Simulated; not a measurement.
# The cost of calculations on C2H6B2

C2H6B2 has 10 atoms, and is taken here as neutral and with spin multiplicity 1. A run at the CCSD(T)/def2-TZVPP level (208 basis functions) needed 75 s, on 2 threads of an Arm Neoverse V1.

Neighbour distances: B–C 1.45 to 1.76 Å, B–B 1.77 Å, C–H 1.09 Å, B–H 1.20 Å. Single points, run with an electronic-structure code. Settings: def2-TZVPP (208 functions). Each run used 2 threads of an Arm Neoverse V1.
- PBE-D4: 2.5 s; energy −129.31439 hartree
- r²SCAN-D4: 4.9 s; energy −129.42436 hartree
- B3LYP-D4: 3.0 s; energy −129.53035 hartree
- PBE0-D4: 3.0 s; energy −129.33915 hartree, HOMO–LUMO gap 6.37 eV
- ωB97M-V: 10 s; energy −129.43138 hartree
- CCSD(T) (4 frozen orbitals): 75 s; energy −129.18260 hartree, correlation energy −0.61686 hartree

At the same numerical settings on the same kind of machine, r²SCAN-D4 took about 1.9 times as long as PBE-D4, ωB97M-V about 4.0 times and CCSD(T) about 30 times.

The CCSD(T) run was launched with `dft run in.yaml --threads 2 --pin off --events-out ev --progress --plain --max-ram 4352MiB`.

Times are wall-clock times, each measured once on a host shared with other jobs, which makes it rough. The program was a development build of December 2026, and later builds may differ in speed. Unless noted, its times include a search for a lower state from other starts. Results belong to these settings; their convergence is not shown here.
